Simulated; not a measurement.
# How long does MP2 take for W4Si2?

W4Si2 has 6 atoms, and is taken here as neutral and with spin multiplicity 3, which need not be its ground state. A run at the MP2/def2-TZVP level (234 basis functions) needed 36 s, on 4 threads of an Arm Neoverse V1, building on an earlier run. Every run below took under five minutes.

Neighbour distances: W–W 2.38 to 3.16 Å, W–Si 2.43 to 2.58 Å. Single points, run with an electronic-structure code. Settings: def2-TZVP (234 functions); unrestricted; no search from other starts; core potential; started from an earlier run. Each run used 4 threads of an Arm Neoverse V1.

| Method | Energy (hartree) | Correlation energy (hartree) | Wall time | Notes |
| --- | --- | --- | --- | --- |
| PBE-D4 | −847.28587 | – | 15 s |  |
| revPBE-D4 | −847.58755 | – | 15 s |  |
| B97M-V | −847.15087 | – | 60 s |  |
| r²SCAN-D4 | −847.43517 | – | 35 s |  |
| PBE0-D4 | −847.05223 | – | 41 s |  |
| MP2 | −845.07808 | −1.89615 | 36 s | 10 frozen orbitals |

No ratio to PBE-D4 is drawn for the higher levels, because of a start from an earlier run. ⟨S²⟩ of the unrestricted determinant reaches 5.90, against 2.00 for a pure spin state.

The MP2 run was launched with `dft run in.yaml --threads 4 --pin off --events-out ev --progress --plain --max-ram 4787MiB`.

Times are wall-clock times, each measured once on a shared host, where other jobs can slow it. The times of the program are those of a development build of December 2026. The results hold for the settings shown, and need not be converged.
